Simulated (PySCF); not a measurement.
# How long does PBE0 take for C6H9NO?

C6H9NO (SMILES CC1=CC(NC=O)C1) has 17 atoms, and is taken here as neutral and with spin multiplicity 1. An NMR calculation at the PBE0/pcSseg-1 level (181 basis functions) took 29 s in PySCF, on 1 thread of an Intel Xeon Platinum 8488C (Sapphire Rapids).

Neighbour distances include: C–O 1.20 Å, C–N 1.35 to 1.44 Å, C–C 1.33 to 1.56 Å, N–H 1.01 Å. NMR calculations, run with PySCF 2.14.0 (with in-house routines). Settings: density fitting. Hardware for each run: 1 thread of an Intel Xeon Platinum 8488C (Sapphire Rapids).
- PBE (ANO-RCC-VDZP, 157 functions): 1.8 min; mean C shielding 97.0 ppm, mean H shielding 27.69 ppm, HOMO–LUMO gap 4.77 eV
- PBE0 (pcSseg-1, 181 functions; also field gradients and fields on a grid): 29 s; mean C shielding 92.2 ppm, mean H shielding 27.84 ppm, HOMO–LUMO gap 7.22 eV
- mPW1PW91 (pcSseg-1, 181 functions; continuum solvent, methanol): 22 s; mean C shielding 90.8 ppm, mean H shielding 27.71 ppm, HOMO–LUMO gap 7.38 eV

No ratio to PBE/ANO-RCC-VDZP is drawn for PBE0/pcSseg-1 or mPW1PW91/pcSseg-1, since the runs differ in settings.

Each time is the wall time of a single run on a shared host, where other jobs can slow it. The results hold for the settings shown, and need not be converged.
